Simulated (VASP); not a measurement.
MnAl: results and run times by method

The system is a crystal of composition MnAl. A run at the r²SCAN level (4 atoms, 4×4×4 k mesh) took 3.8 min in VASP, with 1 MPI rank on an AMD EPYC (Zen 3). Every run below took under five minutes.

Cell: 4 atoms, space group Pm-3m, edges of 4.200 Å, angles of 60°, 13.10 Å³ per atom. Single points with populations, computed with VASP 6.6.1. Settings: plane waves to 520 eV with PAW (Al, Mn_pv); a 4×4×4 k mesh; spin-polarised.

Method  Gap (eV)  Pressure (GPa)  Net moment (μB)  Wall time  Hardware
PBE     none      −4.2            3.66             26 s       1 MPI rank, Intel Xeon
r²SCAN  none      9.0             6.52             3.8 min    1 MPI rank, AMD EPYC (Zen 3)

No cost ratio is given, since the runs differ in hardware and settings. The time of r²SCAN includes a first step with PBE, which took 26 s.

Each step of the r²SCAN run was launched with:
    mpirun -np 1 vasp_std > vasp.out

Times are wall-clock times, each measured once on a host shared with other jobs, which makes it rough. The 4×4×4 mesh is coarse, and a denser one would cost more. Results belong to these settings; their convergence is not shown here.
